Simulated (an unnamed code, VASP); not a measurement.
# NdSe2 at 2 levels of theory: results, times and hardware

The system is a crystal of composition NdSe2. A run at the HSE06 level (6 atoms, 3×3×1 k mesh) needed 14 min in VASP, with 1 MPI rank on an Intel Xeon.

Cell: 6 atoms, space group P4/nmm, edges of 4.159, 4.159 and 8.498 Å, angles of 90°, 24.50 Å³ per atom. Single point with forces, stress and populations, run with VASP 6.6.1. Settings: plane waves to 520 eV with PAW (Nd, Se); a 3×3×1 k mesh; spin-polarised. HSE06 took 14 min with 1 MPI rank on an Intel Xeon. Result: no gap, pressure −1.6 GPa, largest force 0.172 eV/Å.

The time of HSE06 includes a first step with PBE, which took 57 s.

Another cell: 6 atoms, space group P4/nmm, edges of 4.157, 4.157 and 8.593 Å, angles of 90°, 24.74 Å³ per atom. Single point with forces and stress, computed with the unnamed code. Settings: plane waves to 420 eV with PAW; a 7×7×3 k mesh; spin-polarised; PBE. Result: no gap, pressure −0.5 GPa, net moment 6.17 μB.

Each step of the HSE06 run was launched with `mpirun -np 1 vasp_std > vasp.out`.

Times are wall-clock times, each measured once on a shared host, where other jobs can slow it. The unnamed code was a development build of December 2026. The 3×3×1 mesh is coarse, and a denser one would cost more. Some runs may not have reached the lowest state. Results belong to these settings; their convergence is not shown here.
